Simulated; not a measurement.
# How long does CCSD(T) take for CAlOSi?

CAlOSi (SMILES [Al][O]C#[Si+]) has 4 atoms, and is taken here with a charge of +1 and with spin multiplicity 3, which need not be its ground state. A run at the CCSD(T)/def2-TZVPP level (146 basis functions) finished in 31 s, on 1 thread of an AMD EPYC 7R43 (Zen 3). Every run below took under a minute.

Neighbour distances: Al–O 2.03 Å, Si–C 1.80 Å, C–O 1.21 Å. Single points, computed with an electronic-structure code. Settings: unrestricted. Hardware for each run: 1 thread of an AMD EPYC 7R43 (Zen 3).
- PBE0 (def2-TZVPD, 163 functions; also forces): 30 s; energy −644.60843 hartree
- CCSD(T) (def2-TZVPP, 146 functions; 12 frozen orbitals): 31 s; energy −643.87164 hartree, correlation energy −0.52133 hartree

No ratio is drawn from the two times, since the runs differ in settings.

Another geometry was used too. Neighbour distances: Al–O 1.70 Å, Si–C 1.79 Å, C–O 1.26 Å. Single point, run with an electronic-structure code. Settings: def2-SVP (64 functions); unrestricted; no search from other starts. r²SCAN-D4 took 4.5 s on 1 thread of an AMD EPYC 7R43 (Zen 3). Result: energy −644.50972 hartree.

The CCSD(T)/def2-TZVPP run was launched with `dft run input.yaml --threads 1 --pin off --max-ram 2610MiB --events-out events.jsonl --progress --plain --runs-dir runs`.

Times are wall-clock times, each measured once on a shared host, where other jobs can slow it. The times of the program are those of a development build of December 2026. Unless noted, its times include a search for a lower state from other starts. Results belong to these settings; their convergence is not shown here.
